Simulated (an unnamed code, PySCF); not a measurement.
# Timings for C4H7ClOS: PW91, PBE0 and more

C4H7ClOS (SMILES CC=C(Cl)S(C)=O) has 14 atoms, and is taken here as neutral and with spin multiplicity 1. An NMR calculation at the PBE0/pcSseg-1 level (168 basis functions) finished in 31 s in PySCF, on 1 thread of an Intel Xeon Platinum 8488C (Sapphire Rapids).

Neighbour distances include: S–O 1.46 Å, C–Cl 1.73 Å, C–S 1.84 to 1.85 Å, C–C 1.32 to 1.49 Å. NMR calculations, run with PySCF 2.14.0 (with in-house routines). Settings: pcSseg-1 (168 functions); density fitting. Each run used 1 thread of an Intel Xeon Platinum 8488C (Sapphire Rapids).
- PW91: 45 s; mean C shielding 93.7 ppm, mean H shielding 28.71 ppm, HOMO–LUMO gap 4.28 eV
- PBE0 (also field gradients and fields on a grid): 31 s; mean C shielding 99.2 ppm, mean H shielding 28.74 ppm, HOMO–LUMO gap 6.52 eV

No cost ratio is given, since the runs differ in settings.

Another geometry was used too. Neighbour distances include: S–O 1.46 Å, C–Cl 1.72 Å, C–S 1.84 to 1.85 Å, C–C 1.32 to 1.49 Å. Single point, computed with the unnamed code. Settings: def2-SVP (141 functions); no search from other starts. r²SCAN-D4 result: energy −1089.54831 hartree.

The r²SCAN-D4/def2-SVP run was launched with `dft run input.yaml --threads 4 --pin off --max-ram 7830MiB --events-out events.jsonl --progress --plain --runs-dir runs`.

Each time is the wall time of a single run on a shared host, where other jobs can slow it. The unnamed code was a development build of December 2026. The results hold for the settings shown, and need not be converged.
